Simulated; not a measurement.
# The cost of calculations on Zn48O48

The system is a supercell of composition Zn48O48. A run at the HSE06 level (96 atoms, 1×1×1 shifted k mesh) took 38 s, on one NVIDIA GB200 GPU and 8 threads of an Arm Neoverse V2. Every run below took under a minute.

Cell: 96 atoms, edges of 9.690, 11.189 and 10.429 Å, angles of 90°, 11.78 Å³ per atom. Single points with forces, populations and analysis of states, run with an electronic-structure code. Settings: a 1×1×1 shifted k mesh; no spin polarisation; symmetry off. Each one ran with one NVIDIA GB200 GPU and 8 threads of an Arm Neoverse V2.
- r²SCAN (plane waves to 500 eV with PAW): 6.0 s; gap 2.15 eV, largest force 0.092 eV/Å
- HSE06 (plane waves to 420 eV with PAW): 38 s; gap 3.19 eV, largest force 0.777 eV/Å

No cost ratio is given, since the runs differ in settings.

The HSE06 run was launched with `dft run in.yaml --threads 8 --pin off --max-ram 118750MiB --runs-dir r --events-out ev --progress --plain --backend cuda --devices 0, --max-vram 170GiB`.

Times are wall-clock times, each measured once on a host shared with other jobs, which makes it rough. Other jobs may have used the GPU too. The times of the program are those of a development build of December 2026. Gaps lie between the cell's highest filled and lowest empty level on the k mesh. The results hold for the settings shown, and need not be converged.
